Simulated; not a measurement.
# The cost of calculations on LiMgHSeO2

LiMgHSeO2 has 6 atoms, and is taken here as neutral and with spin multiplicity 1. A run at the r²SCAN-D4/def2-SVP level (92 basis functions) finished in 0.68 s, on 2 threads of an AMD EPYC 9R45 (Zen 5). Every run below took under ten seconds.

Neighbour distances include: Mg–Se 2.37 Å, Se–O 1.73 Å, Li–Se 2.83 Å, Mg–O 1.85 Å. Single points, run with an electronic-structure code. Hardware for each run: 2 threads of an AMD EPYC 9R45 (Zen 5).
- r²SCAN-D4 (def2-SVP, 92 functions; no search from other starts): 0.68 s; energy −2759.70829 hartree
- HF (STO-3G, 43 functions): 0.12 s; energy −2726.38160 hartree

No ratio is drawn from the two times, since the runs differ in settings.

The r²SCAN-D4/def2-SVP run was launched with `dft run input.yaml --threads 2 --pin off --max-ram 4350MiB --events-out events.jsonl --progress --plain --runs-dir runs`.

Times are wall-clock times, each measured once on a host shared with other jobs, which makes it rough. The program was a development build of December 2026, and later builds may differ in speed. Unless noted, its times include a search for a lower state from other starts. Results belong to these settings; their convergence is not shown here.
